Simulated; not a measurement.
# What HF and MP2 cost for SnHBr2F

SnHBr2F has 5 atoms, and is taken here with a charge of +1 and with spin multiplicity 2. A run at the MP2/def2-SVP level (109 basis functions) needed 2.2 min, on 1 thread of an Arm Neoverse V1.

Neighbour distances: Sn–Br 2.44 Å, Sn–F 1.90 Å, Sn–H 1.69 Å. Single points, run with an electronic-structure code. Settings: def2-SVP (109 functions); unrestricted; core potential. Each one ran with 1 thread of an Arm Neoverse V1.
- HF: 2.0 min; energy −5457.21499 hartree
- MP2 (23 frozen orbitals): 2.2 min; energy −5457.94257 hartree, correlation energy −0.72758 hartree

No cost ratio is given, because of searches for a lower state.

The MP2 run was launched with `dft run job.yaml --threads 1 --pin off --max-ram 2610MiB --events-out events.jsonl --progress --plain --runs-dir runs`.

Times are wall-clock times, each measured once on a host shared with other jobs, which makes it rough. The program was a development build of December 2026, and later builds may differ in speed. Unless noted, its times include a search for a lower state from other starts. Results belong to these settings; their convergence is not shown here.
